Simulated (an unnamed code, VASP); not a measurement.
How long does r²SCAN take for CsPbCl3?

The system is a crystal of composition CsPbCl3. A relaxation of cell and atoms at the r²SCAN+rVV10 level (10 atoms, 4×4×4 k mesh) took 2.0 min in the unnamed code, on 4 threads of an Intel Xeon Platinum 8375C (Ice Lake).

Starting cell: 10 atoms, space group R3c, edges of 7.809 Å, angles of 61.4°, 34.71 Å³ per atom. Relaxation of cell and atoms, computed with the unnamed code. Further output: fields on a grid. Settings: plane waves to 500 eV with PAW; a 4×4×4 k mesh; no spin polarisation. r²SCAN+rVV10 took 2.0 min on 4 threads of an Intel Xeon Platinum 8375C (Ice Lake). Result: relaxed volume 34.79 Å³/atom, gap 2.52 eV.

The cell is the same as at the start above. Single point with forces and stress, computed with VASP 6.6.1. Settings: plane waves to 500 eV with PAW (Cl, Cs_sv, Pb_d); a 4×4×4 k mesh; no spin polarisation; PBEsol. Result: gap 2.25 eV, pressure 0.0 GPa, largest force 0.006 eV/Å.

The r²SCAN+rVV10 run was launched with:
    dft run input.yaml --threads 4 --pin off --max-ram 4608MiB --backend cpu --events-out ev --progress --plain --runs-dir out

Times are wall-clock times, each measured once on a shared host, where other jobs can slow it. The times of the unnamed code are those of a development build of December 2026. Gaps are read on the k mesh, which can miss the band edges. The results hold for the settings shown, and need not be converged.
